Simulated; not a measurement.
# How long does PBE0 take for C12H42O20Sn12?

C12H42O20Sn12 has 86 atoms, and is taken here with a charge of +2 and with spin multiplicity 3, which need not be its ground state. A run at the PBE0-D4/def2-SVP level (970 basis functions) finished in 66 s, on one NVIDIA H100 GPU and 11 threads of an AMD EPYC 7R13 (Zen 3).

Neighbour distances include: Sn–Sn 3.29 to 3.41 Å, Sn–O 2.08 to 2.18 Å, Sn–C 2.14 to 2.15 Å, O–H 0.98 Å. Single points, run with an electronic-structure code. Settings: def2-SVP (970 functions); unrestricted; no search from other starts; density fitting; core potential. Each run used one NVIDIA H100 GPU and 11 threads of an AMD EPYC 7R13 (Zen 3).
- PBE-D4 (started from an earlier run): 19 s; energy −4555.45053 hartree
- PBE0-D4: 66 s; energy −4555.54191 hartree

No cost ratio is given, since the runs differ in settings.

The PBE0-D4 run was launched with `dft run in.yaml --threads 11 --pin off --events-out ev --progress --plain --max-ram 166912MiB --backend cuda --devices 0, --max-vram 75GiB`.

Each time is the wall time of a single run on a shared host, where other jobs can slow it. The program was a development build of December 2026, and later builds may differ in speed. The results hold for the settings shown, and need not be converged.
